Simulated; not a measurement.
# Timings for CH4AlGaO: HF and r²SCAN

CH4AlGaO has 8 atoms, and is taken here as neutral and with spin multiplicity 1. A run at the r²SCAN-D4/def2-SVP level (98 basis functions) took 1.6 s, on 2 threads of an Arm Neoverse V2.

Neighbour distances: Ga–O 1.85 Å, Al–O 1.68 Å, Al–C 1.89 Å, C–H 1.11 Å. No bond of normal length joins CH2AlGaO, H and H, which come within 0.80 Å. Single points, computed with an electronic-structure code. Each one ran with 2 threads of an Arm Neoverse V2.
- r²SCAN-D4 (def2-SVP, 98 functions; no search from other starts): 1.6 s; energy −2282.47217 hartree
- HF (STO-3G, 41 functions): 0.72 s; energy −2253.27736 hartree

No cost ratio is given, since the runs differ in settings.

The r²SCAN-D4/def2-SVP run was launched with `dft run input.yaml --threads 2 --pin off --max-ram 4350MiB --events-out events.jsonl --progress --plain --runs-dir runs`.

Each time is the wall time of a single run on a shared host, where other jobs can slow it. The program was a development build of December 2026, and later builds may differ in speed. Unless noted, its times include a search for a lower state from other starts. The results hold for the settings shown, and need not be converged.
